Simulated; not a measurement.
# CHClFTe: results and run times by method

CHClFTe (SMILES [CH]=[Te](F)Cl) has 5 atoms, and is taken here as neutral and with spin multiplicity 2. A run at the r²SCAN-D4/def2-SVP level (77 basis functions) finished in 12 s, on 1 thread of an AMD EPYC (Zen 3). Every run below took under a minute.

Neighbour distances: Te–Cl 2.34 Å, Te–F 2.01 Å, C–Te 2.00 Å, C–H 1.09 Å. Single points, computed with an electronic-structure code. Settings: unrestricted. Each run used 1 thread of an AMD EPYC (Zen 3).
- r²SCAN-D4 (def2-SVP, 77 functions; no search from other starts; core potential): 12 s; energy −866.37853 hartree
- HF (STO-3G, 47 functions): 15 s; energy −7137.51990 hartree

No cost ratio is given, since the runs differ in settings. ⟨S²⟩ of the unrestricted determinant reaches 1.69, against 0.75 for a pure spin state.

The r²SCAN-D4/def2-SVP run was launched with `dft run input.yaml --threads 1 --pin off --max-ram 2610MiB --events-out events.jsonl --progress --plain --runs-dir runs`.

Times are wall-clock times, each measured once on a shared host, where other jobs can slow it. The times of the program are those of a development build of December 2026. Unless noted, its times include a search for a lower state from other starts. The results hold for the settings shown, and need not be converged.
